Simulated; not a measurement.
Timings for CH3FMgSi: PBE, CCSD(T) and more

CH3FMgSi (SMILES C=[SiH][Mg][F]) has 7 atoms, and is taken here as neutral and with spin multiplicity 1. A run at the CCSD(T)/def2-TZVPP level (178 basis functions) finished in 75 s, on 2 threads of an Arm Neoverse V1. Every run below took under five minutes.

Neighbour distances include: Mg–Si 2.52 Å, Mg–F 1.75 Å, Si–C 1.72 Å, Si–H 1.49 Å. Single points, computed with an electronic-structure code. Settings: def2-TZVPP (178 functions). Each one ran with 2 threads of an Arm Neoverse V1.

Method     Energy (hartree)  Correlation energy (hartree)  HOMO–LUMO gap (eV)  Wall time  Notes
PBE-D4     −628.99672        –                             –                   2.2 s
r²SCAN-D4  −629.29543        –                             –                   4.8 s
B3LYP-D4   −629.46881        –                             –                   2.5 s
PBE0-D4    −629.04265        –                             4.68                2.8 s
ωB97M-V    −629.33270        –                             –                   11 s
CCSD(T)    −628.47133        −0.79362                      –                   75 s       8 frozen orbitals

On like hardware and at like settings, r²SCAN-D4 took about 2.2 times as long as PBE-D4, ωB97M-V about 4.8 times and CCSD(T) about 34 times.

The CCSD(T) run was launched with:
    dft run in.yaml --threads 2 --pin off --events-out ev --progress --plain --max-ram 4352MiB

Each time is the wall time of a single run on a shared host, where other jobs can slow it. The times of the program are those of a development build of December 2026. Unless noted, its times include a search for a lower state from other starts. The results hold for the settings shown, and need not be converged.
